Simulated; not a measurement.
# The cost of calculations on CH6O2Si2

CH6O2Si2 has 11 atoms, and is taken here as neutral and with spin multiplicity 1. A run at the CCSD(T)/def2-TZVPP level (261 basis functions) took 2.0 min, on 4 threads of an Arm Neoverse V2. Every run below took under five minutes.

Neighbour distances include: Si–Si 2.49 Å, Si–O 1.63 to 1.68 Å, Si–C 1.88 to 1.89 Å, Si–H 1.48 to 1.49 Å. Single points, run with an electronic-structure code. Hardware for each run: 4 threads of an Arm Neoverse V2.

| Method | Basis | Energy (hartree) | Correlation energy (hartree) | HOMO–LUMO gap (eV) | Dipole (D) | Wall time | Notes |
| --- | --- | --- | --- | --- | --- | --- | --- |
| PBE-D4 | def2-TZVPP (261 functions) | −770.87899 | – | 5.93 | 1.91 | 2.1 s | also forces |
| r²SCAN-D4 | def2-TZVPP (261 functions) | −771.24699 | – | 6.60 | 1.96 | 3.9 s | also forces |
| B3LYP-D4 | def2-TZVPP (261 functions) | −771.45099 | – | 7.63 | 2.01 | 4.0 s | also forces |
| PBE0-D4 | def2-TZVPP (261 functions) | −770.94498 | – | 8.05 | – | 2.5 s |  |
| ωB97X-V | def2-TZVPP (261 functions) | −771.24058 | – | 12.38 | – | 7.0 s |  |
| B2PLYP | def2-TZVPP (261 functions) | −771.02021 | – | – | – | 4.3 s | 13 frozen orbitals |
| MP2 | def2-QZVPP (491 functions) | −770.18575 | −0.95116 | – | – | 18 s | 13 frozen orbitals |
| CCSD(T) | def2-TZVPP (261 functions) | −770.15977 | −0.95326 | – | – | 2.0 min | 13 frozen orbitals |

At the same numerical settings on the same kind of machine, r²SCAN-D4/def2-TZVPP took about 1.8 times as long as PBE-D4/def2-TZVPP, and B3LYP-D4/def2-TZVPP about 1.9 times. No ratio to PBE-D4/def2-TZVPP is drawn for the other higher levels, since the runs differ in settings.

The CCSD(T)/def2-TZVPP run was launched with `dft run in.yaml --threads 4 --pin off --events-out ev --progress --plain --max-ram 10444MiB`.

Each time is the wall time of a single run on a host shared with other jobs, which makes it rough. The program was a development build of December 2026, and later builds may differ in speed. Unless noted, its times include a search for a lower state from other starts. The results hold for the settings shown, and need not be converged.
